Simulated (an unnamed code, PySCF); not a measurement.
# The cost of calculations on CH4Si

CH4Si has 6 atoms, and is taken here with a charge of +1 and with spin multiplicity 4, which need not be its ground state.

Neighbour distances: Si–C 1.81 Å, Si–H 1.49 Å, C–H 1.08 Å. Single points, run with the unnamed code. Settings: cc-pVDZ (52 functions). Hardware for each run: 1 thread of an Arm Neoverse V1.

| Method | Energy (hartree) | Correlation energy (hartree) | Wall time | Notes |
| --- | --- | --- | --- | --- |
| PBE | −329.19790 | – | 7.0 s | unrestricted |
| B97M-V | −329.32837 | – | 29 s | unrestricted |
| r²SCAN | −329.36129 | – | 16 s | unrestricted; also forces |
| HF | −328.60101 | – | 1.7 s | unrestricted |
| B3LYP | −329.42822 | – | 6.5 s | unrestricted |
| CAM-B3LYP | −329.37658 | – | 4.1 s | unrestricted |
| ωB97M-V | −329.34400 | – | 16 s | unrestricted; also forces |
| B2PLYP | −329.22318 | – | 9.5 s | 6 frozen orbitals; unrestricted |
| MP2 | −328.77539 | −0.18518 | 3.1 s | no frozen orbitals; restricted open-shell; also forces |
| RPA@PBE | −328.96294 | −0.40011 | 9.0 s | 6 frozen orbitals; unrestricted |

No ratio to PBE is drawn for the higher levels, because of different settings or searches for a lower state.

Another geometry was used too. Neighbour distances: Si–C 1.82 Å, Si–H 1.49 to 1.50 Å, C–H 1.09 Å. Single points, computed with PySCF 2.14.0 (with in-house routines). Settings: ma-def2-TZVP (100 functions); unrestricted. Each one ran with 1 thread of an Arm Neoverse V2.

| Method | Energy (hartree) | Correlation energy (hartree) | Notes |
| --- | --- | --- | --- |
| HF | −328.62915 | – | density fitting |
| PBE0-D3(BJ) | −329.25921 | – | density fitting |
| MP2 | −328.82693 | −0.19775 | 6 frozen orbitals |
| CCSD(T) | −328.87575 | −0.24657 | 6 frozen orbitals |

No ratio to HF is drawn for PBE0-D3(BJ), MP2 or CCSD(T), because of different settings or a very short run. MP2 gives 80 % of the correlation energy of CCSD(T).

The RPA@PBE/cc-pVDZ run was launched with `dft run in.yaml --threads 1 --pin off --events-out ev --progress --plain --max-ram 2393MiB`.

Each time is the wall time of a single run on a shared host, where other jobs can slow it. The unnamed code was a development build of December 2026, and later builds may differ in speed. Unless noted, its times include a search for a lower state from other starts. Results belong to these settings; their convergence is not shown here.
